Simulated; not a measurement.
# What PBE and r²SCAN cost for Ba3ZnTe4

The system is a crystal of composition Ba3ZnTe4. A run at the r²SCAN level (8 atoms, 4×4×4 k mesh) took 20 s, on 2 threads of an Arm Neoverse V2.

Cell: 8 atoms, space group Pm-3m, edges of 6.880 Å, angles of 90°, 40.70 Å³ per atom. Single points with forces, stress and bands on a path, run with an electronic-structure code. Settings: a 4×4×4 k mesh; no spin polarisation. Each run used 2 threads of an Arm Neoverse V2.
- PBE (plane waves to 420 eV with PAW): 8.5 s; no gap, pressure 0.2 GPa
- r²SCAN (plane waves to 500 eV with PAW): 20 s; no gap, pressure 0.0 GPa

No ratio is drawn from the two times, since the runs differ in settings.

The r²SCAN run was launched with `dft run input.yaml --threads 2 --pin off --max-ram 3686MiB --backend cpu --events-out ev --progress --plain --runs-dir out`.

Each time is the wall time of a single run on a shared host, where other jobs can slow it. The times of the program are those of a development build of December 2026. Results belong to these settings; their convergence is not shown here.
